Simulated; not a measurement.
# How long does CCSDTQ take for GeSiH?

GeSiH has 3 atoms, and is taken here as neutral and with spin multiplicity 6, which need not be its ground state. A run at the CCSDTQ/cc-pVDZ level (50 basis functions) needed 29 s, on one NVIDIA H100 GPU and 2 threads of an AMD EPYC 7R13 (Zen 3). Every run below took under a minute.

Neighbour distances: Ge–Si 2.39 Å, Si–H 1.52 Å. Single points, run with an electronic-structure code. Settings: unrestricted.

| Method | Basis | Energy (hartree) | Correlation energy (hartree) | Wall time | Hardware | Notes |
| --- | --- | --- | --- | --- | --- | --- |
| PBE | cc-pVTZ (91 functions) | −2366.45809 | – | 1.7 s | 1 thread, AMD EPYC 7R13 (Zen 3) |  |
| revPBE | cc-pVTZ (91 functions) | −2366.70955 | – | 1.6 s | 1 thread, AMD EPYC 7R13 (Zen 3) |  |
| r²SCAN | cc-pVTZ (91 functions) | −2366.89169 | – | 4.6 s | 1 thread, AMD EPYC 7R13 (Zen 3) |  |
| HF | cc-pVTZ (91 functions) | −2364.78202 | – | 1.4 s | 1 thread, AMD EPYC 7R13 (Zen 3) |  |
| B3LYP | cc-pVTZ (91 functions) | −2366.97869 | – | 3.0 s | 1 thread, AMD EPYC 7R13 (Zen 3) |  |
| PBE0 | cc-pVTZ (91 functions) | −2366.54149 | – | 3.1 s | 1 thread, AMD EPYC 7R13 (Zen 3) |  |
| ωB97M-V | cc-pVTZ (91 functions) | −2366.77466 | – | 11 s | 1 thread, AMD EPYC 7R13 (Zen 3) |  |
| B2PLYP | cc-pVTZ (91 functions) | −2366.38191 | – | 3.6 s | 1 thread, AMD EPYC 7R13 (Zen 3) | 19 frozen orbitals |
| RPA@PBE | cc-pVTZ (91 functions) | −2365.04562 | −0.29910 | 2.3 s | 1 thread, AMD EPYC 7R13 (Zen 3) | 19 frozen orbitals |
| CCSD(T) | cc-pVTZ (91 functions) | −2364.94430 | −0.16228 | 4.8 s | 1 thread, AMD EPYC 7R13 (Zen 3) | 19 frozen orbitals |
| CCSDT(Q) | cc-pVTZ (91 functions) | −2364.94616 | −0.16414 | 13 s | 1 × NVIDIA H100 + 2 threads, AMD EPYC 7R13 (Zen 3) | 19 frozen orbitals |
| CCSDTQ | cc-pVDZ (50 functions) | −2364.83558 | −0.13454 | 29 s | 1 × NVIDIA H100 + 2 threads, AMD EPYC 7R13 (Zen 3) | 19 frozen orbitals |

No ratio to PBE/cc-pVTZ is drawn for the higher levels, because of different hardware or settings or searches for a lower state. CCSDT(Q)/cc-pVTZ lies 1.86 millihartree below CCSD(T)/cc-pVTZ.

The CCSDTQ/cc-pVDZ run was launched with `dft run in.yaml --threads 2 --pin off --events-out ev --progress --plain --max-ram 24576MiB --backend cuda --devices 0, --max-vram 18GiB`.

Times are wall-clock times, each measured once on a shared host, where other jobs can slow it. Other jobs may have used the GPU too. The program was a development build of December 2026, and later builds may differ in speed. Unless noted, its times include a search for a lower state from other starts. The results hold for the settings shown, and need not be converged.
